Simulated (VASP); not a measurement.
# The cost of calculations on ZrF

The system is a crystal of composition ZrF. A run at the HSE06 level (4 atoms, 4×4×2 k mesh) took 29 min in VASP, with 1 MPI rank on an Intel Xeon.

Cell: 4 atoms, space group P6_3/mmc, edges of 3.266, 3.266 and 5.518 Å, angles of 90°, 90° and 60°, 12.75 Å³ per atom. Single points with forces and stress, run with VASP 6.6.1. Settings: no spin polarisation. Hardware for each run: 1 MPI rank on an Intel Xeon.

| Method | Basis | k mesh | Gap (eV) | Pressure (GPa) | Largest force (eV/Å) | Wall time | Notes |
| --- | --- | --- | --- | --- | --- | --- | --- |
| PBE | PAW (F, Zr_sv), 600 eV | 6×6×3 | none | 25.5 | 0.001 | 39 s | also fields on a grid |
| revPBE | PAW (F, Zr_sv), 600 eV | 6×6×3 | none | 28.4 | 0.001 | 35 s |  |
| HSE06 | PAW (F, Zr_sv), 520 eV | 4×4×2 | none | 21.4 | 0.019 | 29 min |  |

No ratio to PBE is drawn for HSE06, since the runs differ in settings. The time of HSE06 includes a first step with PBE, which took 9.0 s.

Each step of the HSE06 run was launched with `mpirun -np 1 vasp_std > vasp.out`.

Times are wall-clock times, each measured once on a host shared with other jobs, which makes it rough. The 4×4×2 mesh is coarse, and a denser one would cost more. The results hold for the settings shown, and need not be converged.
